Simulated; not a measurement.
# How long does r²SCAN take for In2B?

The system is a crystal of composition In2B. A relaxation of cell and atoms at the r²SCAN level (6 atoms, 4×4×4 k mesh) finished in 44 s, on 1 thread of an Intel Xeon Platinum 8259CL (Cascade Lake). Every run below took under a minute.

Starting cell: 6 atoms, space group Fd-3m, edges of 5.391 Å, angles of 60°, 18.46 Å³ per atom. Relaxations of cell and atoms, run with an electronic-structure code. Settings: a 4×4×4 k mesh; no spin polarisation.

| Method | Basis | Relaxed volume (Å³/atom) | Gap (eV) | Wall time | Hardware |
| --- | --- | --- | --- | --- | --- |
| PBE | PAW, 420 eV | 24.36 | none | 12 s | 1 thread, Arm Neoverse V1 |
| r²SCAN | PAW, 500 eV | 23.52 | none | 44 s | 1 thread, Intel Xeon Platinum 8259CL (Cascade Lake) |

No cost ratio is given, since the runs differ in hardware and settings.

The r²SCAN run was launched with `dft run input.yaml --threads 1 --pin off --max-ram 2560MiB --backend cpu --events-out ev --progress --plain --runs-dir out`.

Times are wall-clock times, each measured once on a host shared with other jobs, which makes it rough. The times of the program are those of a development build of December 2026. The results hold for the settings shown, and need not be converged.
